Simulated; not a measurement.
# Timings for Ge2HClF: HF and r²SCAN

Ge2HClF (SMILES [F][Ge][Ge][Cl].[H]) has 5 atoms, and is taken here as neutral and with spin multiplicity 2. A run at the r²SCAN-D4/def2-SVP level (101 basis functions) finished in 4.5 s, on 2 threads of an AMD EPYC 7R43 (Zen 3).

Neighbour distances: Ge–Ge 2.59 Å, Ge–Cl 2.15 Å, Ge–F 1.83 Å. No bond of normal length joins Ge2ClF and H, which come within 2.02 Å. Single points, computed with an electronic-structure code. Settings: unrestricted. Each one ran with 2 threads of an AMD EPYC 7R43 (Zen 3).
- r²SCAN-D4 (def2-SVP, 101 functions; no search from other starts): 4.5 s; energy −4713.86501 hartree
- HF (STO-3G, 51 functions): 0.83 s; energy −4656.64839 hartree

No cost ratio is given, since the runs differ in settings.

The r²SCAN-D4/def2-SVP run was launched with `dft run input.yaml --threads 2 --pin off --max-ram 4350MiB --events-out events.jsonl --progress --plain --runs-dir runs`.

Each time is the wall time of a single run on a host shared with other jobs, which makes it rough. The program was a development build of December 2026, and later builds may differ in speed. Unless noted, its times include a search for a lower state from other starts. The results hold for the settings shown, and need not be converged.
